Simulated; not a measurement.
# CHBCl2F2 at 2 levels of theory: results, times and hardware

CHBCl2F2 (SMILES FB(F)C(Cl)Cl) has 7 atoms, and is taken here as neutral and with spin multiplicity 3, which need not be its ground state. A run at the PBE0/def2-TZVPD level (255 basis functions) needed 37 s, on 1 thread of an Intel Xeon 6975P-C (Granite Rapids). Every run below took under a minute.

Neighbour distances: C–Cl 1.77 to 1.79 Å, B–F 1.31 to 1.32 Å, B–C 1.58 Å, C–H 1.09 Å. Single point, run with an electronic-structure code. Settings: def2-TZVPD (255 functions); unrestricted. PBE0 took 37 s on 1 thread of an Intel Xeon 6975P-C (Granite Rapids). Result: energy −1183.13584 hartree.

Another geometry was used too. Neighbour distances: C–Cl 1.78 to 1.80 Å, B–F 1.30 to 1.31 Å, B–C 1.60 Å, C–H 1.09 Å. Single point, run with an electronic-structure code. Settings: def2-SVP (97 functions); unrestricted; no search from other starts. r²SCAN-D4 took 2.8 s on 1 thread of an Intel Xeon 6975P-C (Granite Rapids). Result: energy −1182.89334 hartree.

The PBE0/def2-TZVPD run was launched with `dft run input.yaml --threads 1 --pin off --max-ram 2610MiB --events-out events.jsonl --progress --plain --runs-dir runs`.

Each time is the wall time of a single run on a host shared with other jobs, which makes it rough. The program was a development build of December 2026, and later builds may differ in speed. Unless noted, its times include a search for a lower state from other starts. Results belong to these settings; their convergence is not shown here.
